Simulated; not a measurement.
# How long does PBE0 take for CH8B2O?

CH8B2O has 12 atoms, and is taken here with a charge of +1 and with spin multiplicity 2. A run at the PBE0-D4/def2-TZVP level (172 basis functions) finished in 4.3 s, on 4 threads of an Intel Xeon Platinum 8559C (Emerald Rapids), building on an earlier run.

Neighbour distances include: C–O 1.41 Å, B–O 1.36 Å, B–B 1.81 Å, C–H 1.10 Å. Single points, computed with an electronic-structure code. Settings: def2-TZVP (172 functions); unrestricted; no search from other starts; started from an earlier run. Hardware for each run: 4 threads of an Intel Xeon Platinum 8559C (Emerald Rapids).

| Method | Energy (hartree) | Wall time |
| --- | --- | --- |
| PBE-D4 | −167.29217 | 2.8 s |
| r²SCAN-D4 | −167.41565 | 4.7 s |
| PBE0-D4 | −167.30522 | 4.3 s |

No ratio to PBE-D4 is drawn for r²SCAN-D4 or PBE0-D4, because of a start from an earlier run.

The PBE0-D4 run was launched with `dft run in.yaml --threads 4 --pin off --events-out ev --progress --plain --max-ram 3916MiB`.

Each time is the wall time of a single run on a shared host, where other jobs can slow it. The times of the program are those of a development build of December 2026. The results hold for the settings shown, and need not be converged.
